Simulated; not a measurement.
# HOCl at 8 levels of theory: results, times and hardware

HOCl (SMILES OCl) has 3 atoms, and is taken here as neutral and with spin multiplicity 1. A run at the CCSD(T)/def2-QZVPP level (151 basis functions) finished in 17 s, on 2 threads of an Intel Xeon at 2.5 GHz (Skylake/Cascade Lake).

Neighbour distances: O–Cl 1.68 Å, O–H 0.96 Å. Single points, run with an electronic-structure code. Each one ran with 2 threads of an Intel Xeon at 2.5 GHz (Skylake/Cascade Lake).

| Method | Basis | Energy (hartree) | Correlation energy (hartree) | Wall time | Notes |
| --- | --- | --- | --- | --- | --- |
| LDA | def2-TZVPP | −533.98043 | – | 0.75 s |  |
| PBE-D4 | def2-TZVPP | −535.74693 | – | 1.1 s |  |
| r²SCAN-D4 | def2-TZVPP | −535.93832 | – | 2.1 s |  |
| B3LYP-D4 | def2-TZVPP | −536.02542 | – | 1.4 s |  |
| PBE0-D4 | def2-SVP (37 functions) | −535.51331 | – | 0.69 s |  |
| ωB97M-V | def2-TZVPP | −535.96168 | – | 2.9 s |  |
| B2PLYP | def2-TZVPP | −535.82923 | – | 2.0 s | 6 frozen orbitals |
| CCSD(T) | def2-TZVPP | −535.39239 | −0.47498 | 3.1 s | 6 frozen orbitals |
| CCSD(T) | def2-QZVPP (151 functions) | −535.44823 | −0.51410 | 17 s | 6 frozen orbitals |

At the same numerical settings on the same kind of machine, ωB97M-V/def2-TZVPP took about 2.6 times as long as PBE-D4/def2-TZVPP, B2PLYP/def2-TZVPP about 1.8 times and CCSD(T)/def2-TZVPP about 2.8 times. No ratio to PBE-D4/def2-TZVPP is drawn for PBE0-D4/def2-SVP or CCSD(T)/def2-QZVPP, since the runs differ in settings.

The CCSD(T)/def2-QZVPP run was launched with `dft run input.yaml --threads 2 --pin off --max-ram 5120MiB --backend cpu --events-out ev --progress --plain --runs-dir out`.

Each time is the wall time of a single run on a shared host, where other jobs can slow it. The program was a development build of December 2026, and later builds may differ in speed. Unless noted, its times include a search for a lower state from other starts. Results belong to these settings; their convergence is not shown here.
